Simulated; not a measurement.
# How long does CCSD(T) take for C3H7NO?

C3H7NO (SMILES C=C(N)CO) has 12 atoms, and is taken here as neutral and with spin multiplicity 1. A run at the CCSD(T)/def2-TZVPP level (253 basis functions) took 41 s, on 4 threads of an Intel Xeon 6975P-C (Granite Rapids). Every run below took under a minute.

Neighbour distances include: C–O 1.41 Å, C–N 1.38 Å, C–C 1.34 to 1.50 Å, O–H 0.96 Å. Single points, run with an electronic-structure code. Each one ran with 4 threads of an Intel Xeon 6975P-C (Granite Rapids).

| Method | Basis | Energy (hartree) | Correlation energy (hartree) | HOMO–LUMO gap (eV) | Dipole (D) | Wall time | Notes |
| --- | --- | --- | --- | --- | --- | --- | --- |
| LDA | def2-TZVPP (253 functions) | −246.49512 | – | 4.46 | – | 0.65 s |  |
| revPBE-D4 | def2-TZVPP (253 functions) | −248.53489 | – | 4.50 | – | 1.0 s |  |
| B97M-V | def2-TZVPP (253 functions) | −248.55289 | – | 4.97 | – | 3.0 s |  |
| r²SCAN-D4 | def2-TZVPP (253 functions) | −248.44503 | – | 5.02 | 1.02 | 1.9 s | also forces |
| CAM-B3LYP-D4 | def2-TZVPP (253 functions) | −248.47597 | – | 8.80 | – | 1.5 s |  |
| HSE06-D4 | def2-TZVPP (253 functions) | −248.28899 | – | 5.79 | – | 1.4 s |  |
| PBE0-D4 | def2-TZVPP (253 functions) | −248.30276 | – | 6.56 | – | 1.2 s |  |
| PBE-QIDH | def2-TZVPP (253 functions) | −248.25898 | – | – | – | 2.6 s | 5 frozen orbitals |
| MP2 | def2-QZVPP (495 functions) | −248.09396 | −1.01750 | – | – | 13 s | 5 frozen orbitals |
| RPA@PBE | def2-TZVPP (253 functions) | −248.53519 | −1.52131 | – | – | 2.7 s | 5 frozen orbitals |
| CCSD(T) | def2-TZVPP (253 functions) | −248.08888 | −1.02408 | – | – | 41 s | 5 frozen orbitals |

On like hardware and at like settings, PBE-QIDH/def2-TZVPP took about 2.6 times as long as revPBE-D4/def2-TZVPP, RPA@PBE/def2-TZVPP about 2.7 times and CCSD(T)/def2-TZVPP about 41 times. No ratio to revPBE-D4/def2-TZVPP is drawn for r²SCAN-D4/def2-TZVPP or MP2/def2-QZVPP, since the runs differ in settings.

The CCSD(T)/def2-TZVPP run was launched with `dft run in.yaml --threads 4 --pin off --events-out ev --progress --plain --max-ram 10444MiB`.

Times are wall-clock times, each measured once on a host shared with other jobs, which makes it rough. The times of the program are those of a development build of December 2026. Unless noted, its times include a search for a lower state from other starts. Results belong to these settings; their convergence is not shown here.
